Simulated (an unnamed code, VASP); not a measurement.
LaAg3: results and run times by method

The system is a crystal of composition LaAg3. A run at the HSE06 level (4 atoms, 6×6×6 k mesh) took 2.0 min in the unnamed code, on 2 threads of an Arm Neoverse V1.

Cell: 4 atoms, space group Pm-3m, edges of 4.579 Å, angles of 90°, 24.00 Å³ per atom. Single points with forces and stress, run with the unnamed code. Settings: no spin polarisation. Each one ran with 2 threads of an Arm Neoverse V1.

Method  Basis        k mesh  Gap (eV)  Pressure (GPa)  Wall time  Notes
PBE     PAW, 420 eV  8×8×8   none      0.0             3.7 s
r²SCAN  PAW, 500 eV  8×8×8   none      −1.2            13 s       also populations and fields on a grid
HSE06   PAW, 420 eV  6×6×6   none      0.6             2.0 min    also populations and fields on a grid

No ratio to PBE is drawn for r²SCAN or HSE06, since the runs differ in settings.

Starting cell: 4 atoms, space group Pm-3m, edges of 4.500 Å, angles of 90°, 22.78 Å³ per atom. Relaxation of cell and atoms, computed with VASP 6.6.1. Settings: plane waves to 550 eV with PAW (Ag, La); a 5×5×5 k mesh; no spin polarisation. r²SCAN result: relaxed volume 23.38 Å³/atom, no gap.

r²SCAN includes a first relaxation with PBE.

The HSE06 run was launched with:
    dft run input.yaml --threads 2 --pin off --max-ram 2662MiB --backend cpu --events-out ev --progress --plain --runs-dir out

Times are wall-clock times, each measured once on a host shared with other jobs, which makes it rough. The unnamed code was a development build of December 2026, and later builds may differ in speed. The results hold for the settings shown, and need not be converged.
